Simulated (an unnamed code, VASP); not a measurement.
# Na2IF at 7 levels of theory: results, times and hardware

The system is a crystal of composition Na2IF. A run at the G₀W₀@PBE level (4 atoms, 4×4×4 k mesh) needed 38 min in VASP, with 1 MPI rank on an Intel Xeon 6975P-C (Granite Rapids).

Cell: 4 atoms, space group R-3m, edges of 6.815 Å, angles of 34.1°, 22.18 Å³ per atom. Single points, run with VASP 6.6.1. Settings: no spin polarisation.

| Method | Basis | k mesh | Gap (eV) | Pressure (GPa) | Largest force (eV/Å) | Wall time | Hardware | Notes |
| --- | --- | --- | --- | --- | --- | --- | --- | --- |
| PBE | PAW (F, I, Na_pv), 520 eV | 8×8×8 | 1.94 | 1.0 | 0.023 | 13 min | 1 MPI rank, Intel Xeon Platinum 8259CL (Cascade Lake) | also forces and stress |
| r²SCAN | PAW (F, I, Na_pv), 520 eV | 8×8×8 | 2.52 | −0.2 | 0.003 | 32 min | 1 MPI rank, Intel Xeon Platinum 8259CL (Cascade Lake) | also forces and stress |
| HSE06 | PAW (F, I, Na_pv), 520 eV | 4×4×4 | 2.97 | 0.4 | 0.035 | 96 min | 1 MPI rank, AMD EPYC (Zen 5) | also forces and stress |
| PBE0 | PAW (F, I, Na_pv), 520 eV | 4×4×4 | 3.69 | 0.4 | 0.032 | 1.8 h | 1 MPI rank, Intel Xeon Platinum 8375C (Ice Lake) | also forces and stress |
| G₀W₀@PBE | PAW (F_GW, I_GW, Na_sv_GW), 500 eV | 4×4×4 | 4.16 | – | – | 38 min | 1 MPI rank, Intel Xeon 6975P-C (Granite Rapids) | 280 bands; screening to 120 eV; PRECFOCK = Fast |
| G₀W₀@PBEsol | PAW (F_GW, I_GW, Na_sv_GW), 500 eV | 4×4×4 | 3.87 | – | – | 19 min | 1 MPI rank, AMD EPYC (Zen 5) | 66 bands; screening to 100 eV; PRECFOCK = Fast |
| G₀W₀@r²SCAN | PAW (F_GW, I_GW, Na_sv_GW), 500 eV | 4×4×4 | 4.21 | – | – | 26 min | 1 MPI rank, Intel Xeon | 46 bands; screening to 100 eV; PRECFOCK = Fast |

No ratio to PBE is drawn for the higher levels, because of different hardware or settings or possibly different loads on the hosts. From PBE to r²SCAN the gap goes from 1.94 to 2.52 eV. The 4.16 eV of G₀W₀@PBE is a quasiparticle gap; its starting point has 1.94 eV. The times of r²SCAN, HSE06 and PBE0 include a first step with PBE, which took 3.8 min, 62 s and 66 s. Of the 26 min for G₀W₀@r²SCAN, the GW step itself took 9.6 min.

The cell is the same as above. Single points, run with the unnamed code. Settings: no spin polarisation.

| Method | Basis | k mesh | Gap (eV) | Pressure (GPa) | Largest force (eV/Å) | Hardware | Notes |
| --- | --- | --- | --- | --- | --- | --- | --- |
| PBE | PAW, 420 eV | 8×8×8 | 1.94 | 1.0 | 0.024 | 2 threads, Arm Neoverse V2 | also forces, stress and bands on a path |
| r²SCAN | PAW, 500 eV | 6×6×6 | 2.51 | 0.0 | 0.001 | 2 threads, Arm Neoverse V2 | also forces and stress |
| HSE06 | PAW, 420 eV | 4×4×4 | 2.98 | 0.4 | 0.033 | 4 threads, Arm Neoverse V1 | also forces and stress |
| G₀W₀@PBE | PAW, 420 eV | 4×4×4 | 4.23 | – | – | 2 threads, Arm Neoverse V2 | 613 empty bands; screening to 210 eV; contour deformation |

No ratio to PBE is drawn for r²SCAN, HSE06 or G₀W₀@PBE, since the runs differ in hardware or settings. The 4.23 eV of G₀W₀@PBE is a quasiparticle gap; its starting point has 1.93 eV.

Starting cell: 4 atoms, space group R-3m, edges of 6.998 Å, angles of 33.5°, 23.18 Å³ per atom. Relaxation of cell and atoms, run with VASP 6.6.1. Settings: plane waves to 600 eV with PAW (F, I, Na_pv); a 6×6×6 k mesh; no spin polarisation. r²SCAN took 59 min with 1 MPI rank on an Intel Xeon 6975P-C (Granite Rapids). Result: relaxed volume 21.95 Å³/atom, gap 2.50 eV.

The time of r²SCAN includes a first step with PBE, which took 67 s.

Each step of the G₀W₀@PBE (VASP) run was launched with `mpirun -np 1 vasp_std > vasp.out`.

Each time is the wall time of a single run on a shared host, where other jobs can slow it. The unnamed code was a development build of December 2026. Gaps are read on the k mesh, which can miss the band edges. The results hold for the settings shown, and need not be converged.
